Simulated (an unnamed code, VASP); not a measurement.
What r²SCAN cost for ZrNi2Al

The system is a crystal of composition ZrNi2Al. A relaxation of cell and atoms at the r²SCAN level (4 atoms, 14×14×14 k mesh) took 98 s in the unnamed code, on 1 thread of an Arm Neoverse V2.

Starting cell: 4 atoms, space group Fm-3m, edges of 4.333 Å, angles of 60°, 14.38 Å³ per atom. Relaxation of cell and atoms, computed with the unnamed code. Settings: plane waves to 500 eV with PAW; a 14×14×14 k mesh; no spin polarisation. r²SCAN took 98 s on 1 thread of an Arm Neoverse V2. Result: relaxed volume 14.08 Å³/atom, no gap.

The cell is the same as at the start above. Single point, computed with VASP 6.6.1. Settings: plane waves to 600 eV with PAW (Al, Ni, Zr_sv); a 6×6×6 k mesh; no spin polarisation; PBE. Result: no gap, pressure −0.1 GPa.

The r²SCAN run was launched with:
    dft run input.yaml --threads 1 --pin off --max-ram 2560MiB --backend cpu --events-out ev --progress --plain --runs-dir out

Each time is the wall time of a single run on a shared host, where other jobs can slow it. The unnamed code was a development build of December 2026, and later builds may differ in speed. The results hold for the settings shown, and need not be converged.
